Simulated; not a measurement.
# The cost of calculations on Mn3B2P

The system is a crystal of composition Mn3B2P. A run at the r²SCAN level (12 atoms, 12×12×2 k mesh) needed 4.8 min, on 1 thread of an Arm Neoverse V1.

Cell: 12 atoms, space group P-3m1, edges of 2.924, 2.924 and 16.398 Å, angles of 90°, 90° and 120°, 10.12 Å³ per atom. Single points with forces, stress and populations, run with an electronic-structure code. Settings: a 12×12×2 k mesh; spin-polarised. Each run used 1 thread of an Arm Neoverse V1.

| Method | Basis | Gap (eV) | Pressure (GPa) | Largest force (eV/Å) | Wall time | Notes |
| --- | --- | --- | --- | --- | --- | --- |
| PBE | PAW, 420 eV | none | 0.1 | 0.013 | 51 s |  |
| r²SCAN | PAW, 500 eV | none | 5.4 | 0.224 | 4.8 min | also bands on a path, DOS and fields on a grid |

No ratio is drawn from the two times, since the runs differ in settings.

The r²SCAN run was launched with `dft run input.yaml --threads 1 --pin off --max-ram 2560MiB --backend cpu --events-out ev --progress --plain --runs-dir out`.

Times are wall-clock times, each measured once on a shared host, where other jobs can slow it. The program was a development build of December 2026, and later builds may differ in speed. With spin, its times can include a search for a lower state. Some runs may not have reached the lowest state. Results belong to these settings; their convergence is not shown here.
